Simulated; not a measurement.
# C3HOSe at 2 levels of theory: results, times and hardware

C3HOSe (SMILES O=CC#C[Se]) has 6 atoms, and is taken here as neutral and with spin multiplicity 2. A run at the r²SCAN-D4/def2-SVP level (93 basis functions) took 3.6 s, on 2 threads of an Intel Xeon at 2.5 GHz (Skylake/Cascade Lake).

Neighbour distances: C–Se 1.74 Å, C–O 1.20 Å, C–C 1.23 to 1.40 Å, C–H 1.12 Å. Single points, computed with an electronic-structure code. Settings: unrestricted. Each run used 2 threads of an Intel Xeon at 2.5 GHz (Skylake/Cascade Lake).

| Method | Basis | Energy (hartree) | Wall time | Notes |
| --- | --- | --- | --- | --- |
| r²SCAN-D4 | def2-SVP (93 functions) | −2591.04589 | 3.6 s | no search from other starts |
| HF | STO-3G (39 functions) | −2560.08304 | 8.4 s |  |

No ratio is drawn from the two times, since the runs differ in settings. ⟨S²⟩ of the unrestricted determinant reaches 1.47, against 0.75 for a pure spin state.

The r²SCAN-D4/def2-SVP run was launched with `dft run input.yaml --threads 2 --pin off --max-ram 4350MiB --events-out events.jsonl --progress --plain --runs-dir runs`.

Each time is the wall time of a single run on a host shared with other jobs, which makes it rough. The program was a development build of December 2026, and later builds may differ in speed. Unless noted, its times include a search for a lower state from other starts. The results hold for the settings shown, and need not be converged.
